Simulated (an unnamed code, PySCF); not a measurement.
# The cost of calculations on C5H5BF2

C5H5BF2 (SMILES C=C(C)C#CB(F)F) has 13 atoms, and is taken here as neutral and with spin multiplicity 1. A run at the CCSD(T)/def2-SVP level (137 basis functions) finished in 28 s in the unnamed code, on 4 threads of an Arm Neoverse V1.

Neighbour distances: B–F 1.32 Å, C–C 1.22 to 1.51 Å, B–C 1.52 Å, C–H 1.09 to 1.10 Å. Single points, computed with the unnamed code. Each run used 4 threads of an Arm Neoverse V1.
- MP2 (def2-TZVPP, 318 functions; 8 frozen orbitals): 7.8 s; energy −417.42648 hartree, correlation energy −1.37110 hartree
- CCSD(T) (def2-SVP, 137 functions; 8 frozen orbitals): 28 s; energy −416.74173 hartree, correlation energy −1.17706 hartree

No ratio is drawn from the two times, since the runs differ in settings.

Another geometry was used too. Neighbour distances: B–F 1.32 Å, C–C 1.21 to 1.50 Å, B–C 1.51 Å, C–H 1.08 to 1.09 Å. TDDFT calculation with polarisability, computed with PySCF 2.14.0 (with in-house routines). Settings: def2-SVPD (206 functions); density fitting; PBE0 (6 singlets and 2 triplets). Result: lowest singlet excitation 4.65 eV, HOMO–LUMO gap 5.61 eV.

Neighbour distances: B–F 1.32 Å, C–C 1.21 to 1.50 Å, B–C 1.51 Å, C–H 1.08 to 1.09 Å. Single point, computed with the unnamed code. Settings: def2-SVP (137 functions); no search from other starts. r²SCAN-D4 took 1.6 s on 4 threads of an Arm Neoverse V1. Result: energy −417.59841 hartree.

The CCSD(T)/def2-SVP run was launched with `dft run input.yaml --threads 4 --pin off --max-ram 7830MiB --events-out events.jsonl --progress --plain --runs-dir runs`.

Times are wall-clock times, each measured once on a shared host, where other jobs can slow it. The unnamed code was a development build of December 2026, and later builds may differ in speed. Unless noted, its times include a search for a lower state from other starts. Results belong to these settings; their convergence is not shown here.
